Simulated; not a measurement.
# The cost of calculations on TiNH5O3

TiNH5O3 has 10 atoms, and is taken here as neutral and with spin multiplicity 1. A run at the r²SCAN-D4/def2-SVP level (112 basis functions) took 1.3 s, on 2 threads of an Intel Xeon 6975P-C (Granite Rapids). Every run below took under ten seconds.

Neighbour distances include: Ti–O 1.71 to 2.34 Å, Ti–N 1.95 Å, N–O 1.41 to 1.47 Å, Ti–H 1.62 to 1.64 Å. Single points, run with an electronic-structure code. Hardware for each run: 2 threads of an Intel Xeon 6975P-C (Granite Rapids).
- r²SCAN-D4 (def2-SVP, 112 functions; no search from other starts): 1.3 s; energy −1132.32392 hartree, HOMO–LUMO gap 3.38 eV
- HF (STO-3G, 43 functions): 0.20 s; energy −1118.03332 hartree

No cost ratio is given, since the runs differ in settings.

The r²SCAN-D4/def2-SVP run was launched with `dft run input.yaml --threads 2 --pin off --max-ram 5220MiB --events-out events.jsonl --progress --plain --runs-dir runs`.

Each time is the wall time of a single run on a host shared with other jobs, which makes it rough. The program was a development build of December 2026, and later builds may differ in speed. Unless noted, its times include a search for a lower state from other starts. The results hold for the settings shown, and need not be converged.
